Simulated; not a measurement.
# The cost of calculations on Hf3NbO

The system is a crystal of composition Hf3NbO. A run at the r²SCAN level (5 atoms, 8×8×8 k mesh) took 2.1 min, on 1 thread of an Intel Xeon at 2.7 GHz. Every run below took under five minutes.

Cell: 5 atoms, space group Pm-3m, edges of 4.460 Å, angles of 90°, 17.75 Å³ per atom. Single points with forces, stress, bands on a path, DOS, Bader charges, populations and fields on a grid, computed with an electronic-structure code. Settings: an 8×8×8 k mesh; no spin polarisation. Each one ran with 1 thread of an Intel Xeon at 2.7 GHz.
- PBE (plane waves to 420 eV with PAW): 72 s; no gap, pressure 0.0 GPa
- r²SCAN (plane waves to 500 eV with PAW): 2.1 min; no gap, pressure −2.0 GPa

No cost ratio is given, since the runs differ in settings.

The r²SCAN run was launched with `dft run input.yaml --threads 1 --pin off --max-ram 2560MiB --backend cpu --events-out ev --progress --plain --runs-dir out`.

Times are wall-clock times, each measured once on a shared host, where other jobs can slow it. The times of the program are those of a development build of December 2026. The results hold for the settings shown, and need not be converged.
